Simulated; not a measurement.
# AlGeH3O: results and run times by method

AlGeH3O has 6 atoms, and is taken here as neutral and with spin multiplicity 1. A run at the CCSD(T)/def2-TZVPP level (163 basis functions) needed 26 s, on 2 threads of an Arm Neoverse V2.

Neighbour distances: Ge–O 1.76 Å, Al–O 1.69 Å, Ge–H 1.54 Å. Single points, run with an electronic-structure code. Settings: def2-TZVPP (163 functions). Hardware for each run: 2 threads of an Arm Neoverse V2.
- PBE-D4: 1.2 s; energy −2396.02200 hartree
- r²SCAN-D4: 3.1 s; energy −2396.47880 hartree
- B3LYP-D4: 1.9 s; energy −2396.63851 hartree
- PBE0-D4: 1.9 s; energy −2396.09782 hartree, HOMO–LUMO gap 5.69 eV
- ωB97M-V: 7.5 s; energy −2396.40081 hartree
- CCSD(T) (15 frozen orbitals): 26 s; energy −2394.59660 hartree, correlation energy −0.59415 hartree

At the same numerical settings on the same kind of machine, r²SCAN-D4 took about 2.4 times as long as PBE-D4, ωB97M-V about 6.0 times and CCSD(T) about 20 times.

The CCSD(T) run was launched with `dft run in.yaml --threads 2 --pin off --events-out ev --progress --plain --max-ram 4352MiB`.

Times are wall-clock times, each measured once on a host shared with other jobs, which makes it rough. The program was a development build of December 2026, and later builds may differ in speed. Unless noted, its times include a search for a lower state from other starts. The results hold for the settings shown, and need not be converged.
